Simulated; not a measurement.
# Timings for Cu3Si: PBEsol and HSE06

The system is a crystal of composition Cu3Si. A run at the HSE06 level (4 atoms, 8×8×8 k mesh) needed 49 s, on 4 threads of an AMD EPYC 9R45 (Zen 5). Every run below took under a minute.

Cell: 4 atoms, space group I4/mmm, edges of 4.387 Å, angles of 131.8°, 131.8° and 70.6°, 11.50 Å³ per atom. Single points with forces and stress, run with an electronic-structure code. Settings: plane waves to 420 eV with PAW (an earlier set); no spin polarisation.
- PBEsol (24×24×24 mesh): 58 s on 2 threads of an Intel Xeon Platinum 8488C (Sapphire Rapids); no gap, pressure 0.0 GPa
- HSE06 (8×8×8 mesh): 49 s on 4 threads of an AMD EPYC 9R45 (Zen 5); no gap, pressure 6.2 GPa

No ratio is drawn from the two times, since the runs differ in hardware and settings.

The HSE06 run was launched with `dft run input.yaml --threads 4 --pin off --max-ram 10240MiB --backend cpu --events-out ev --progress --plain --runs-dir out`.

Each time is the wall time of a single run on a host shared with other jobs, which makes it rough. The times of the program are those of a development build of December 2026. Results belong to these settings; their convergence is not shown here.
